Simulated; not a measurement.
Timings for Al2H4Cl2: PBE, PBE0 and more

Al2H4Cl2 has 8 atoms, and is taken here with a charge of +1 and with spin multiplicity 2. A run at the PBE0-D4/def2-TZVP level (172 basis functions) took 4.0 s, on 4 threads of an Intel Xeon Platinum 8259CL (Cascade Lake), building on an earlier run. Every run below took under ten seconds.

Neighbour distances: Al–Cl 2.32 Å, Al–H 1.58 Å. Single points, computed with an electronic-structure code. Settings: def2-TZVP (172 functions); unrestricted; no search from other starts; started from an earlier run. Each one ran with 4 threads of an Intel Xeon Platinum 8259CL (Cascade Lake).

Method     Energy (hartree)  Wall time
PBE-D4     −1406.83575       2.9 s
r²SCAN-D4  −1407.37250       6.0 s
PBE0-D4    −1406.94266       4.0 s

No ratio to PBE-D4 is drawn for r²SCAN-D4 or PBE0-D4, because of a start from an earlier run.

The PBE0-D4 run was launched with:
    dft run in.yaml --threads 4 --pin off --events-out ev --progress --plain --max-ram 3916MiB

Each time is the wall time of a single run on a host shared with other jobs, which makes it rough. The times of the program are those of a development build of December 2026. The results hold for the settings shown, and need not be converged.
